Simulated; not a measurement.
# What PBE and r²SCAN cost for TaAl3

The system is a crystal of composition TaAl3. A relaxation of cell and atoms at the r²SCAN level (4 atoms, 6×6×6 k mesh) needed 7.6 s, on 1 thread of an Intel Xeon 6975P-C (Granite Rapids). Every run below took under ten seconds.

Starting cell: 4 atoms, space group Fm-3m, edges of 4.568 Å, angles of 60°, 16.85 Å³ per atom. Relaxations of cell and atoms, computed with an electronic-structure code. Settings: no spin polarisation.
- PBE (plane waves to 420 eV with PAW; 12×12×12 mesh; also fields on a grid): 7.0 s on 1 thread of an AMD EPYC 9B45 (Zen 5); relaxed volume 16.51 Å³/atom, no gap
- r²SCAN (plane waves to 500 eV with PAW; 6×6×6 mesh): 7.6 s on 1 thread of an Intel Xeon 6975P-C (Granite Rapids); relaxed volume 16.11 Å³/atom, no gap

No ratio is drawn from the two times, since the runs differ in hardware and settings.

The r²SCAN run was launched with `dft run input.yaml --threads 1 --pin off --max-ram 3072MiB --backend cpu --events-out ev --progress --plain --runs-dir out`.

Times are wall-clock times, each measured once on a shared host, where other jobs can slow it. The program was a development build of December 2026, and later builds may differ in speed. Results belong to these settings; their convergence is not shown here.
